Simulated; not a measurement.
# How long does B2PLYP take for C2H8BClSi?

C2H8BClSi (SMILES BC(C)([SiH3])Cl) has 13 atoms, and is taken here as neutral and with spin multiplicity 3, which need not be its ground state. A run at the B2PLYP/6-31++G** level (146 basis functions) needed 21 s, on 4 threads of an Arm Neoverse V1. Every run below took under a minute.

Neighbour distances include: C–Cl 1.81 Å, Si–C 1.93 Å, C–C 1.52 Å, B–C 1.53 Å. Single points with forces, run with an electronic-structure code. Settings: unrestricted. Each one ran with 4 threads of an Arm Neoverse V1.

| Method | Basis | Energy (hartree) | Dipole (D) | Wall time | Notes |
| --- | --- | --- | --- | --- | --- |
| LC-ωPBE | STO-3G (41 functions) | −845.40616 | 4.18 | 2.3 s | no search from other starts |
| B2PLYP | 6-31++G** (146 functions) | −854.93637 | – | 21 s | 13 frozen orbitals |

No cost ratio is given, since the runs differ in settings.

The B2PLYP/6-31++G** run was launched with `dft run in.yaml --threads 4 --pin off --events-out ev --progress --plain --max-ram 10444MiB`.

Each time is the wall time of a single run on a shared host, where other jobs can slow it. The times of the program are those of a development build of December 2026. Unless noted, its times include a search for a lower state from other starts. Results belong to these settings; their convergence is not shown here.
